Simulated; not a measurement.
# Mn2S at 3 levels of theory: results, times and hardware

Mn2S has 3 atoms, and is taken here as neutral and with spin multiplicity 3, which need not be its ground state. A run at the PBE0-D4/def2-TZVP level (127 basis functions) took 10 s, on 4 threads of an Arm Neoverse V2. Every run below took under a minute.

Neighbour distances: Mn–Mn 2.62 Å, Mn–S 2.11 to 2.25 Å. Single points, computed with an electronic-structure code. Settings: def2-TZVP (127 functions); unrestricted; no search from other starts. Each one ran with 4 threads of an Arm Neoverse V2.

| Method | Energy (hartree) | Wall time | Notes |
| --- | --- | --- | --- |
| PBE-D4 | −2699.60295 | 4.7 s | started from an earlier run |
| r²SCAN-D4 | −2700.17597 | 12 s | started from an earlier run |
| PBE0-D4 | −2699.66650 | 10 s |  |

No ratio to PBE-D4 is drawn for r²SCAN-D4 or PBE0-D4, because of different settings or a start from an earlier run. ⟨S²⟩ of the unrestricted determinant reaches 6.26, against 2.00 for a pure spin state.

The PBE0-D4 run was launched with `dft run in.yaml --threads 4 --pin off --events-out ev --progress --plain --max-ram 3916MiB`.

Times are wall-clock times, each measured once on a host shared with other jobs, which makes it rough. The times of the program are those of a development build of December 2026. Results belong to these settings; their convergence is not shown here.
